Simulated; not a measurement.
# The cost of calculations on Ta35N60H

The system is a supercell of composition Ta35N60H. A run at the HSE06 level (96 atoms, 1×1×1 k mesh) finished in 2.6 min, on 8 threads of an AMD EPYC 7R43 (Zen 3), building on an earlier run. Every run below took under five minutes.

Cell: 96 atoms, edges of 11.632, 10.924 and 10.235 Å, angles of 90°, 90° and 110.8°, 12.67 Å³ per atom. Single points with forces, run with an electronic-structure code. Settings: a 1×1×1 k mesh; no spin polarisation. Each run used 8 threads of an AMD EPYC 7R43 (Zen 3).
- PBEsol (plane waves to 420 eV with PAW (an earlier set); started from an earlier run): 4.6 s; gap 0.91 eV, largest force 0.026 eV/Å
- r²SCAN (plane waves to 500 eV with PAW (an earlier set)): 19 s; gap 1.17 eV, largest force 0.553 eV/Å
- HSE06 (plane waves to 420 eV with PAW (an earlier set); started from an earlier run; also populations and analysis of states): 2.6 min; gap 2.07 eV, largest force 1.079 eV/Å

No ratio to PBEsol is drawn for r²SCAN or HSE06, since the runs differ in settings. From PBEsol to HSE06 the gap goes from 0.91 to 2.07 eV.

The HSE06 run was launched with `dft run input.yaml --threads 8 --pin off --max-ram 19783MiB --backend cpu --events-out ev --progress --plain --runs-dir out`.

Times are wall-clock times, each measured once on a shared host, where other jobs can slow it. The program was a development build of December 2026, and later builds may differ in speed. Gaps lie between the cell's highest filled and lowest empty level on the k mesh. The results hold for the settings shown, and need not be converged.
